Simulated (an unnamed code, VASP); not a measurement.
# Hf3Si4AsO15 at 3 levels of theory: results, times and hardware

The system is a supercell of composition Hf3Si4AsO15 with a charge of −1 per cell. A run at the HSE06 level (23 atoms, 1×1×1 shifted k mesh) needed 9.8 s in the unnamed code, on one NVIDIA H100 GPU and 2 threads of an AMD EPYC 7R13 (Zen 3), building on an earlier run.

Cell: 23 atoms, edges of 6.647, 6.647 and 6.015 Å, angles of 90°, 11.55 Å³ per atom. Single points with forces, run with the unnamed code. Settings: a 1×1×1 shifted k mesh; no spin polarisation. Each one ran with one NVIDIA H100 GPU and 2 threads of an AMD EPYC 7R13 (Zen 3).
- PBE (plane waves to 550 eV with PAW (an earlier set)): 2.8 s; gap 3.25 eV, largest force 0.028 eV/Å
- r²SCAN (plane waves to 500 eV with PAW (an earlier set)): 4.2 s; gap 3.56 eV, largest force 0.626 eV/Å
- HSE06 (plane waves to 420 eV with PAW (an earlier set); started from an earlier run; also populations and analysis of states): 9.8 s; gap 4.45 eV, largest force 0.698 eV/Å

No ratio to PBE is drawn for r²SCAN or HSE06, since the runs differ in settings.

The cell is the same as above. Single points with forces and stress, computed with VASP 6.6.1. Settings: no spin polarisation.
- PBE (plane waves to 520 eV with PAW (As, Hf_pv, O, Si); 1×1×1 mesh; also fields on a grid): largest force 1.501 eV/Å
- r²SCAN (plane waves to 580 eV with PAW (As, Hf_pv, O, Si); 1×1×1 shifted mesh; symmetry off; also fields on a grid): largest force 0.536 eV/Å
- HSE06 (plane waves to 520 eV with PAW (As, Hf_pv, O, Si); 1×1×1 shifted mesh; PRECFOCK = Fast; symmetry off): largest force 0.623 eV/Å

The forces show that the atoms are well away from equilibrium.

Each step of the HSE06 (VASP) run was launched with `mpirun -np 1 vasp_std > vasp.out`.

Times are wall-clock times, each measured once on a shared host, where other jobs can slow it. Other jobs may have used the GPU too. The unnamed code was a development build of December 2026, and later builds may differ in speed. Gaps lie between the cell's highest filled and lowest empty level on the k mesh. The 1×1×1 mesh is coarse, and a denser one would cost more. The results hold for the settings shown, and need not be converged.
